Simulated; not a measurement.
# The cost of calculations on Si2NH6

Si2NH6 has 9 atoms, and is taken here with a charge of −1 and with spin multiplicity 1. A run at the r²SCAN-D4/def2-SVPD level (116 basis functions) took 2.4 s, on 2 threads of an Intel Xeon Platinum 8259CL (Cascade Lake). Every run below took under ten seconds.

Neighbour distances: Si–N 1.66 to 1.68 Å, Si–H 1.50 to 1.56 Å. No bond of normal length joins Si2NH4, H and H, which come within 0.81 Å. Single points, computed with an electronic-structure code. Each run used 2 threads of an Intel Xeon Platinum 8259CL (Cascade Lake).

| Method | Basis | Energy (hartree) | HOMO–LUMO gap (eV) | Wall time | Notes |
| --- | --- | --- | --- | --- | --- |
| r²SCAN-D4 | def2-SVPD (116 functions) | −637.02378 | 2.29 | 2.4 s | no search from other starts |
| HF | STO-3G (29 functions) | −628.14420 | – | 0.22 s |  |

No cost ratio is given, since the runs differ in settings. The highest filled level lies above zero in at least one run, where the extra charge is then held only by the finite basis.

The r²SCAN-D4/def2-SVPD run was launched with `dft run input.yaml --threads 2 --pin off --max-ram 4350MiB --events-out events.jsonl --progress --plain --runs-dir runs`.

Each time is the wall time of a single run on a host shared with other jobs, which makes it rough. The times of the program are those of a development build of December 2026. Unless noted, its times include a search for a lower state from other starts. The results hold for the settings shown, and need not be converged.
